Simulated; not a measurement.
What r²SCAN and BHLYP cost for Al2H2F4

Al2H2F4 has 8 atoms, and is taken here as neutral and with spin multiplicity 3, which need not be its ground state. A run at the BHLYP/def2-mTZVP level (126 basis functions) took 6.5 s, on 4 threads of an Arm Neoverse V1. Every run below took under ten seconds.

Neighbour distances: Al–Al 2.77 Å, Al–F 1.64 to 1.81 Å, Al–H 1.56 Å. Single point, computed with an electronic-structure code. Settings: def2-mTZVP (126 functions); unrestricted; scalar-relativistic. BHLYP took 6.5 s on 4 threads of an Arm Neoverse V1. Result: energy −886.63523 hartree.

Another geometry was used too. Neighbour distances: Al–Al 2.79 Å, Al–F 1.64 to 1.82 Å, Al–H 1.49 Å. Single point, run with an electronic-structure code. Settings: def2-SVP (102 functions); unrestricted; no search from other starts. r²SCAN-D4 took 6.0 s on 2 threads of an Arm Neoverse V2. Result: energy −884.79917 hartree.

The BHLYP/def2-mTZVP run was launched with:
    dft run in.yaml --threads 4 --pin off --events-out ev --progress --plain --max-ram 10444MiB

Times are wall-clock times, each measured once on a host shared with other jobs, which makes it rough. The program was a development build of December 2026, and later builds may differ in speed. Unless noted, its times include a search for a lower state from other starts. The results hold for the settings shown, and need not be converged.
